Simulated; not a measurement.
# The cost of calculations on SnSi2H5OF

SnSi2H5OF (SMILES F[SiH3].[H][Sn]([H])=[Si]=O) has 10 atoms, and is taken here as neutral and with spin multiplicity 1. A run at the r²SCAN-D4/def2-SVP level (115 basis functions) finished in 2.4 s, on 2 threads of an Intel Xeon Platinum 8259CL (Cascade Lake). Every run below took under ten seconds.

Neighbour distances include: Sn–Si 2.75 Å, Si–F 1.63 Å, Si–O 1.51 Å, Sn–H 1.94 to 1.98 Å. No bond of normal length joins SiH3F and SnSiH2O, which come within 2.72 Å. Single points, run with an electronic-structure code. Each one ran with 2 threads of an Intel Xeon Platinum 8259CL (Cascade Lake).
- r²SCAN-D4 (def2-SVP, 115 functions; no search from other starts; core potential): 2.4 s; energy −970.95402 hartree, HOMO–LUMO gap 1.86 eV
- HF (STO-3G, 60 functions): 0.99 s; energy −6709.10938 hartree

No ratio is drawn from the two times, since the runs differ in settings.

The r²SCAN-D4/def2-SVP run was launched with `dft run input.yaml --threads 2 --pin off --max-ram 4350MiB --events-out events.jsonl --progress --plain --runs-dir runs`.

Each time is the wall time of a single run on a host shared with other jobs, which makes it rough. The program was a development build of December 2026, and later builds may differ in speed. Unless noted, its times include a search for a lower state from other starts. Results belong to these settings; their convergence is not shown here.
